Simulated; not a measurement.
What r²SCAN and CCSD(T) cost for C6H7ClSi

C6H7ClSi (SMILES [SiH3]c1ccccc1Cl) has 15 atoms, and is taken here as neutral and with spin multiplicity 1. A run at the CCSD(T)/def2-SVP level (155 basis functions) needed 2.2 min, on 2 threads of an Intel Xeon at 2.5 GHz (Skylake/Cascade Lake). Every run below took under five minutes.

Neighbour distances include: C–Cl 1.75 Å, Si–C 1.88 Å, C–C 1.40 to 1.41 Å, Si–H 1.49 Å. Single points, computed with an electronic-structure code. Each one ran with 2 threads of an Intel Xeon at 2.5 GHz (Skylake/Cascade Lake).

Method   Basis                       Energy (hartree)  Correlation energy (hartree)  Wall time  Notes
MP2      def2-TZVPP (368 functions)  −981.07781        −1.26098                      73 s       16 frozen orbitals
CCSD(T)  def2-SVP (155 functions)    −980.42849        −1.12120                      2.2 min    16 frozen orbitals

No ratio is drawn from the two times, since the runs differ in settings.

Another geometry was used too. Neighbour distances include: C–Cl 1.73 Å, Si–C 1.89 Å, C–C 1.38 to 1.39 Å, Si–H 1.46 to 1.47 Å. Single point, run with an electronic-structure code. Settings: def2-SVP (155 functions); no search from other starts. r²SCAN-D4 took 7.8 s on 2 threads of an Intel Xeon at 2.5 GHz (Skylake/Cascade Lake). Result: energy −981.94511 hartree, HOMO–LUMO gap 4.88 eV.

The CCSD(T)/def2-SVP run was launched with:
    dft run input.yaml --threads 2 --pin off --max-ram 5220MiB --events-out events.jsonl --progress --plain --runs-dir runs

Each time is the wall time of a single run on a host shared with other jobs, which makes it rough. The times of the program are those of a development build of December 2026. Unless noted, its times include a search for a lower state from other starts. The results hold for the settings shown, and need not be converged.
